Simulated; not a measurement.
# InGeSiH4 at 2 levels of theory: results, times and hardware

InGeSiH4 has 7 atoms, and is taken here with a charge of +1 and with spin multiplicity 1. A run at the r²SCAN-D4/def2-SVP level (96 basis functions) needed 1.5 s, on 2 threads of an Intel Xeon Platinum 8488C (Sapphire Rapids). Every run below took under ten seconds.

Neighbour distances: In–Si 3.12 Å, Ge–H 1.71 to 1.73 Å, Si–H 1.50 to 1.55 Å. No bond of normal length joins GeH2 and InSiH2, which come within 2.23 Å. Single points, computed with an electronic-structure code. Each run used 2 threads of an Intel Xeon Platinum 8488C (Sapphire Rapids).

| Method | Basis | Energy (hartree) | HOMO–LUMO gap (eV) | Wall time | Notes |
| --- | --- | --- | --- | --- | --- |
| r²SCAN-D4 | def2-SVP (96 functions) | −2558.38476 | 2.09 | 1.5 s | no search from other starts; core potential |
| HF | STO-3G (58 functions) | −8022.23889 | – | 0.62 s |  |

No ratio is drawn from the two times, since the runs differ in settings.

The r²SCAN-D4/def2-SVP run was launched with `dft run input.yaml --threads 2 --pin off --max-ram 4350MiB --events-out events.jsonl --progress --plain --runs-dir runs`.

Times are wall-clock times, each measured once on a host shared with other jobs, which makes it rough. The times of the program are those of a development build of December 2026. Unless noted, its times include a search for a lower state from other starts. The results hold for the settings shown, and need not be converged.
